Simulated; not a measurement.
What HF and r²SCAN cost for BSiH4Cl

BSiH4Cl (SMILES [BH3-][SiH+]Cl) has 7 atoms, and is taken here as neutral and with spin multiplicity 1. A run at the r²SCAN-D4/def2-SVP level (70 basis functions) took 1.8 s, on 1 thread of an Arm Neoverse V1.

Neighbour distances: Si–Cl 2.04 Å, B–Si 1.93 Å, Si–H 1.48 Å, B–H 1.20 Å. Single points, computed with an electronic-structure code. Each one ran with 1 thread of an Arm Neoverse V1.

Method     Basis                    Energy (hartree)  Wall time  Notes
r²SCAN-D4  def2-SVP (70 functions)  −776.59575        1.8 s      no search from other starts
HF         STO-3G (27 functions)    −766.86385        0.26 s

No ratio is drawn from the two times, since the runs differ in settings.

The r²SCAN-D4/def2-SVP run was launched with:
    dft run input.yaml --threads 1 --pin off --max-ram 2610MiB --events-out events.jsonl --progress --plain --runs-dir runs

Each time is the wall time of a single run on a shared host, where other jobs can slow it. The times of the program are those of a development build of December 2026. Unless noted, its times include a search for a lower state from other starts. The results hold for the settings shown, and need not be converged.
